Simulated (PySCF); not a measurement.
# Timings for C2H6GeS2: LDA and PBE0

C2H6GeS2 (SMILES C[C](=S)[GeH2][SH]) has 11 atoms, and is taken here as neutral and with spin multiplicity 1. An NMR calculation at the PBE0/aug-pcSseg-1 level (222 basis functions) needed 28 s in PySCF, on 1 thread of an Intel Xeon Platinum 8488C (Sapphire Rapids). Every run below took under a minute.

Neighbour distances include: Ge–S 2.21 Å, Ge–C 1.99 Å, C–S 1.62 Å, C–C 1.48 Å. NMR calculations, run with PySCF 2.14.0 (with in-house routines). Settings: density fitting. Each one ran with 1 thread of an Intel Xeon Platinum 8488C (Sapphire Rapids).
- LDA (pcSseg-1, 153 functions): 16 s; mean C shielding −5.9 ppm, mean H shielding 27.35 ppm, HOMO–LUMO gap 1.78 eV
- PBE0 (aug-pcSseg-1, 222 functions): 28 s; mean C shielding 0.1 ppm, mean H shielding 27.95 ppm, HOMO–LUMO gap 3.88 eV

No cost ratio is given, since the runs differ in settings.

Each time is the wall time of a single run on a shared host, where other jobs can slow it. Results belong to these settings; their convergence is not shown here.
